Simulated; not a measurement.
# Timings for Rh2CuSb: PBE and r²SCAN

The system is a crystal of composition Rh2CuSb. A relaxation of cell and atoms at the r²SCAN level (4 atoms, 14×14×14 k mesh) took 2.4 min, on 1 thread of an Intel Xeon Platinum 8259CL (Cascade Lake).

Starting cell: 4 atoms, space group Fm-3m, edges of 4.403 Å, angles of 60°, 15.09 Å³ per atom. Relaxations of cell and atoms, computed with an electronic-structure code. Settings: a 14×14×14 k mesh; no spin polarisation.
- PBE (plane waves to 420 eV with PAW): 46 s on 1 thread of an Arm Neoverse V2; relaxed volume 15.07 Å³/atom, no gap
- r²SCAN (plane waves to 500 eV with PAW): 2.4 min on 1 thread of an Intel Xeon Platinum 8259CL (Cascade Lake); relaxed volume 14.63 Å³/atom, no gap

No cost ratio is given, since the runs differ in hardware and settings.

The r²SCAN run was launched with `dft run input.yaml --threads 1 --pin off --max-ram 2560MiB --backend cpu --events-out ev --progress --plain --runs-dir out`.

Each time is the wall time of a single run on a host shared with other jobs, which makes it rough. The program was a development build of December 2026, and later builds may differ in speed. Results belong to these settings; their convergence is not shown here.
